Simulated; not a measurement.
# The cost of calculations on Al2NH5

Al2NH5 (SMILES [AlH2][NH][AlH2]) has 8 atoms, and is taken here as neutral and with spin multiplicity 1. A run at the CCSD(T)/def2-TZVPP level (185 basis functions) took 14 s, on 2 threads of an Intel Xeon at 2.8 GHz. Every run below took under a minute.

Neighbour distances: Al–N 1.79 Å, Al–H 1.58 to 1.59 Å, N–H 1.01 Å. Single points, run with an electronic-structure code. Each run used 2 threads of an Intel Xeon at 2.8 GHz.

| Method | Basis | Energy (hartree) | Correlation energy (hartree) | HOMO–LUMO gap (eV) | Dipole (D) | Wall time | Notes |
| --- | --- | --- | --- | --- | --- | --- | --- |
| BLYP-D4 | def2-TZVPP (185 functions) | −542.69199 | – | 4.97 | – | 1.6 s |  |
| revPBE-D4 | def2-TZVPP (185 functions) | −542.58127 | – | 5.05 | – | 1.4 s |  |
| B97M-V | def2-TZVPP (185 functions) | −542.58490 | – | 5.46 | – | 5.5 s |  |
| r²SCAN-D4 | def2-TZVPP (185 functions) | −542.60919 | – | 5.64 | 0.99 | 3.5 s | also forces |
| HSE06-D4 | def2-TZVPP (185 functions) | −542.38255 | – | 6.27 | – | 2.3 s |  |
| PBE0-D4 | def2-TZVPP (185 functions) | −542.39846 | – | 7.04 | – | 2.2 s |  |
| r²SCANh-D4 | def2-TZVPP (185 functions) | −542.60249 | – | 6.37 | – | 3.3 s |  |
| B2PLYP | def2-TZVPP (185 functions) | −542.41948 | – | – | – | 3.5 s | 11 frozen orbitals |
| MP2 | def2-QZVPP (347 functions) | −541.71097 | −0.40617 | – | – | 10 s | 11 frozen orbitals |
| RPA@PBE | def2-TZVPP (185 functions) | −541.93997 | −0.69288 | – | – | 3.4 s | 11 frozen orbitals |
| CCSD(T) | def2-TZVPP (185 functions) | −541.71570 | −0.42865 | – | – | 14 s | 11 frozen orbitals |

At the same numerical settings on the same kind of machine, B2PLYP/def2-TZVPP took about 2.3 times as long as BLYP-D4/def2-TZVPP, RPA@PBE/def2-TZVPP about 2.2 times and CCSD(T)/def2-TZVPP about 9.0 times. No ratio to BLYP-D4/def2-TZVPP is drawn for r²SCAN-D4/def2-TZVPP or MP2/def2-QZVPP, since the runs differ in settings.

The CCSD(T)/def2-TZVPP run was launched with `dft run in.yaml --threads 2 --pin off --events-out ev --progress --plain --max-ram 4352MiB`.

Each time is the wall time of a single run on a host shared with other jobs, which makes it rough. The program was a development build of December 2026, and later builds may differ in speed. Unless noted, its times include a search for a lower state from other starts. The results hold for the settings shown, and need not be converged.
